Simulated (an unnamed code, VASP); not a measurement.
# ZnSnI6: PBEsol and r²SCAN

The system is a crystal of composition ZnSnI6. A relaxation of cell and atoms at the r²SCAN+rVV10 level (8 atoms, 4×4×4 k mesh) needed 92 s in the unnamed code, on 4 threads of an Arm Neoverse V2.

Starting cell: 8 atoms, space group R-3m, edges of 6.766 Å, angles of 96.3°, 37.96 Å³ per atom. Relaxation of cell and atoms, run with the unnamed code. Settings: plane waves to 500 eV with PAW; a 4×4×4 k mesh; no spin polarisation. r²SCAN+rVV10 took 92 s on 4 threads of an Arm Neoverse V2. Result: relaxed volume 39.15 Å³/atom, no gap.

The cell is the same as at the start above. Single point with forces and stress, computed with VASP 6.6.1. Settings: plane waves to 500 eV with PAW (I, Sn_d, Zn); a 4×4×4 k mesh; no spin polarisation. PBEsol result: no gap, pressure 0.0 GPa.

The r²SCAN+rVV10 run was launched with `dft run input.yaml --threads 4 --pin off --max-ram 4608MiB --backend cpu --events-out ev --progress --plain --runs-dir out`.

Each time is the wall time of a single run on a shared host, where other jobs can slow it. The unnamed code was a development build of December 2026, and later builds may differ in speed. The results hold for the settings shown, and need not be converged.
